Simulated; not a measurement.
# Timings for C2H6F4O2W: LDA, CCSD(T) and more

C2H6F4O2W (SMILES C[O][W]([F])([F])([F])([F])[O]C) has 15 atoms, and is taken here as neutral and with spin multiplicity 1. A run at the CCSD(T)/def2-TZVPP level (388 basis functions) needed 47 s, on one NVIDIA H100 GPU and 5 threads of an AMD EPYC 7R13 (Zen 3).

Neighbour distances: W–F 1.86 to 1.87 Å, W–O 1.83 Å, C–O 1.40 Å, C–H 1.09 Å. Single points, computed with an electronic-structure code. Settings: core potential. Each run used one NVIDIA H100 GPU and 5 threads of an AMD EPYC 7R13 (Zen 3).

| Method | Basis | Energy (hartree) | Correlation energy (hartree) | HOMO–LUMO gap (eV) | Dipole (D) | Wall time | Notes |
| --- | --- | --- | --- | --- | --- | --- | --- |
| LDA | def2-TZVPP (388 functions) | −692.88153 | – | 4.29 | – | 13 s |  |
| revPBE-D4 | def2-TZVPP (388 functions) | −697.20193 | – | 4.37 | – | 11 s |  |
| B97M-V | def2-TZVPP (388 functions) | −697.12380 | – | 4.81 | – | 13 s |  |
| r²SCAN-D4 | def2-TZVPP (388 functions) | −697.07910 | – | 4.70 | 4.29 | 18 s | also forces |
| HSE06-D4 | def2-TZVPP (388 functions) | −696.62490 | – | 5.79 | – | 16 s |  |
| PBE0-D4 | def2-TZVPP (388 functions) | −696.65354 | – | 6.57 | – | 15 s |  |
| r²SCANh-D4 | def2-TZVPP (388 functions) | −697.00747 | – | 5.54 | – | 10 s |  |
| B2PLYP | def2-TZVPP (388 functions) | −696.80521 | – | – | – | 12 s | 8 frozen orbitals |
| MP2 | def2-QZVPP (717 functions) | −696.18395 | −2.55181 | – | – | 12 s | 8 frozen orbitals |
| RPA@PBE | def2-TZVPP (388 functions) | −696.93655 | −3.50313 | – | – | 13 s | 8 frozen orbitals |
| CCSD(T) | def2-TZVPP (388 functions) | −696.01421 | −2.41273 | – | – | 47 s | 8 frozen orbitals |

No ratio to LDA/def2-TZVPP is drawn for the higher levels, because of different settings or a GPU on a shared host. A busy host probably lengthened several of these runs.

The CCSD(T)/def2-TZVPP run was launched with `dft run in.yaml --threads 5 --pin off --events-out ev --progress --plain --max-ram 66560MiB --backend cuda --devices 0, --max-vram 37GiB`.

Each time is the wall time of a single run on a shared host, where other jobs can slow it. Other jobs may have used the GPU too. The times of the program are those of a development build of December 2026. Unless noted, its times include a search for a lower state from other starts. The results hold for the settings shown, and need not be converged.
